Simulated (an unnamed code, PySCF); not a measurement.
# C6H14 at 11 levels of theory: results, times and hardware

C6H14 (SMILES CCC(C)CC) has 20 atoms, and is taken here as neutral and with spin multiplicity 1. A run at the CCSD(T)/def2-TZVPP level (382 basis functions) finished in 12 s in the unnamed code, on one NVIDIA H100 GPU and 2 threads of an AMD EPYC 7R13 (Zen 3).

Neighbour distances: C–C 1.52 to 1.53 Å, C–H 1.09 to 1.10 Å. Single points, run with the unnamed code. Each one ran with one NVIDIA H100 GPU and 2 threads of an AMD EPYC 7R13 (Zen 3).

| Method | Basis | Energy (hartree) | Correlation energy (hartree) | HOMO–LUMO gap (eV) | Dipole (D) | Wall time | Notes |
| --- | --- | --- | --- | --- | --- | --- | --- |
| PBE-D4 | def2-TZVPP (382 functions) | −236.82744 | – | 7.61 | 0.11 | 4.1 s | also forces |
| r²SCAN-D4 | def2-TZVPP (382 functions) | −237.01253 | – | 8.60 | 0.10 | 4.6 s | also forces |
| PBE0-D4 | def2-TZVPP (382 functions) | −236.87747 | – | 9.74 | – | 3.6 s |  |
| ωB97M-V | def2-TZVPP (382 functions) | −237.01451 | – | 13.45 | 0.11 | 6.0 s | also forces |
| ωB97X-V | def2-TZVPP (382 functions) | −237.10100 | – | 13.99 | – | 4.1 s |  |
| B2PLYP | def2-TZVPP (382 functions) | −236.92628 | – | – | – | 4.7 s | 6 frozen orbitals |
| MP2 | def2-QZVPP (762 functions) | −236.59836 | −1.13577 | – | – | 9.0 s | 6 frozen orbitals |
| CCSD(T) | def2-TZVPP (382 functions) | −236.63628 | −1.18497 | – | – | 12 s | 6 frozen orbitals |

No ratio to PBE-D4/def2-TZVPP is drawn for the higher levels, because of different settings or a GPU on a shared host.

Another geometry was used too. Neighbour distances: C–C 1.52 to 1.54 Å, C–H 1.09 to 1.10 Å. Single points, run with PySCF 2.14.0. Settings: 6-31G* (112 functions). Each one ran with 1 thread of an Intel Xeon at 2.7 GHz.

| Method | Energy (hartree) | Correlation energy (hartree) | HOMO–LUMO gap (eV) | Dipole (D) | Notes |
| --- | --- | --- | --- | --- | --- |
| PBE | −236.71303 | – | 8.69 | 0.05 |  |
| r²SCAN | −236.90519 | – | 9.49 | 0.06 |  |
| PBE0 | −236.77348 | – | 11.04 | 0.06 |  |
| B2PLYP | −236.74401 | – | – | – | 6 frozen orbitals |
| CCSD(T) | −236.25155 | −0.89070 | – | – | 6 frozen orbitals |

The CCSD(T)/def2-TZVPP run was launched with `dft run in.yaml --threads 2 --pin off --events-out ev --progress --plain --max-ram 32768MiB --backend cuda --devices 0, --max-vram 18GiB`.

Each time is the wall time of a single run on a host shared with other jobs, which makes it rough. Other jobs may have used the GPU too. The times of the unnamed code are those of a development build of December 2026. Unless noted, its times include a search for a lower state from other starts. The results hold for the settings shown, and need not be converged.
